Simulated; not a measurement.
# The cost of calculations on C3H8BFN2

C3H8BFN2 (SMILES CC1CNB(F)N1) has 15 atoms, and is taken here as neutral and with spin multiplicity 1. A run at the CCSD(T)/def2-SVP level (138 basis functions) took 35 s, on 4 threads of an Arm Neoverse V1. Every run below took under a minute.

Neighbour distances include: B–F 1.34 Å, C–N 1.46 Å, C–C 1.53 to 1.56 Å, B–N 1.42 Å. Single points, computed with an electronic-structure code. Hardware for each run: 4 threads of an Arm Neoverse V1.

| Method | Basis | Energy (hartree) | Correlation energy (hartree) | Wall time | Notes |
| --- | --- | --- | --- | --- | --- |
| MP2 | def2-TZVPP (329 functions) | −352.83460 | −1.26699 | 9.0 s | 7 frozen orbitals |
| CCSD(T) | def2-SVP (138 functions) | −352.26461 | −1.10150 | 35 s | 7 frozen orbitals |

No ratio is drawn from the two times, since the runs differ in settings.

Another geometry was used too. Neighbour distances include: B–F 1.34 Å, C–N 1.45 Å, C–C 1.53 to 1.55 Å, B–N 1.40 Å. Single point, computed with an electronic-structure code. Settings: def2-SVP (138 functions); no search from other starts. r²SCAN-D4 took 2.1 s on 4 threads of an Arm Neoverse V1. Result: energy −353.01404 hartree.

The CCSD(T)/def2-SVP run was launched with `dft run input.yaml --threads 4 --pin off --max-ram 7830MiB --events-out events.jsonl --progress --plain --runs-dir runs`.

Times are wall-clock times, each measured once on a host shared with other jobs, which makes it rough. The times of the program are those of a development build of December 2026. Unless noted, its times include a search for a lower state from other starts. The results hold for the settings shown, and need not be converged.
